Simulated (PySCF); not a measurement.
How long does PBE0 take for C5H8OS?

C5H8OS (SMILES CC1SCCC1=O) has 15 atoms, and is taken here as neutral and with spin multiplicity 1. An NMR calculation at the PBE0/pcSseg-1 level (166 basis functions) finished in 36 s in PySCF, on 1 thread of an Arm Neoverse N1. Every run below took under a minute.

Neighbour distances: C–S 1.82 to 1.83 Å, C–O 1.20 Å, C–C 1.51 to 1.53 Å, C–H 1.09 Å. NMR calculations, computed with PySCF 2.14.0 (with in-house routines). Settings: pcSseg-1 (166 functions); density fitting. Hardware for each run: 1 thread of an Arm Neoverse N1.

Method  Mean C shielding (ppm)  Mean H shielding (ppm)  HOMO–LUMO gap (eV)  Wall time  Notes
OLYP    110.8                   29.39                   3.42                47 s
PBE0    113.2                   29.40                   5.77                36 s       also field gradients

No ratio is drawn from the two times, since the runs differ in settings.

Each time is the wall time of a single run on a host shared with other jobs, which makes it rough. Results belong to these settings; their convergence is not shown here.
